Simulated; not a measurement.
B12P12H: results and run times by method

The system is a supercell of composition B12P12H. A run at the HSE06 level (25 atoms, 1×1×1 shifted k mesh) needed 5.5 s, on one NVIDIA H100 GPU and 4 threads of an AMD EPYC 7R13 (Zen 3).

Cell: 25 atoms, edges of 6.393, 6.393 and 9.589 Å, angles of 60°, 11.08 Å³ per atom. Single points with forces, populations and analysis of states, run with an electronic-structure code. Settings: a 1×1×1 shifted k mesh; spin-polarised; symmetry off.

Method  Basis        Gap (eV)  Largest force (eV/Å)  Net moment (μB)  Wall time  Hardware
r²SCAN  PAW, 500 eV  0.79      0.271                 1.00             16 s       4 threads, AMD EPYC 7R13 (Zen 3)
HSE06   PAW, 420 eV  –         0.182                 –                5.5 s      1 × NVIDIA H100 + 4 threads, AMD EPYC 7R13 (Zen 3)

No ratio is drawn from the two times, since the runs differ in hardware and settings. At one k point in this cell, the results of HSE06 may be off.

The HSE06 run was launched with:
    dft run in.yaml --threads 4 --pin off --max-ram 42750MiB --runs-dir r --events-out ev --progress --plain --backend cuda --devices 0, --max-vram 37GiB

Each time is the wall time of a single run on a host shared with other jobs, which makes it rough. Other jobs may have used the GPU too. The program was a development build of December 2026, and later builds may differ in speed. With spin, its times can include a search for a lower state. Gaps lie between the cell's highest filled and lowest empty level on the k mesh. The 1×1×1 mesh is coarse, and a denser one would cost more. Results belong to these settings; their convergence is not shown here.
